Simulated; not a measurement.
# C2H2LiNa at 2 levels of theory: results, times and hardware

C2H2LiNa (SMILES [CH2][C]1[Li][Na]1) has 6 atoms, and is taken here as neutral and with spin multiplicity 3, which need not be its ground state. A run at the CCSD(T)/def2-TZVPP level (141 basis functions) needed 1.9 min, on 1 thread of an Arm Neoverse V2. Every run below took under five minutes.

Neighbour distances include: Na–C 2.49 Å, Na–Li 2.88 Å, C–C 1.33 Å, Li–C 1.94 Å. Single points, run with an electronic-structure code. Settings: unrestricted. Each run used 1 thread of an Arm Neoverse V2.

| Method | Basis | Energy (hartree) | Correlation energy (hartree) | Dipole (D) | Wall time | Notes |
| --- | --- | --- | --- | --- | --- | --- |
| PBE0 | def2-TZVPD (144 functions) | −246.93829 | – | 0.63 | 7.5 s | also forces |
| CCSD(T) | def2-TZVPP (141 functions) | −246.71134 | −0.55036 | – | 1.9 min | 3 frozen orbitals |

No ratio is drawn from the two times, since the runs differ in settings.

The CCSD(T)/def2-TZVPP run was launched with `dft run input.yaml --threads 1 --pin off --max-ram 2610MiB --events-out events.jsonl --progress --plain --runs-dir runs`.

Each time is the wall time of a single run on a host shared with other jobs, which makes it rough. The program was a development build of December 2026, and later builds may differ in speed. Unless noted, its times include a search for a lower state from other starts. The results hold for the settings shown, and need not be converged.
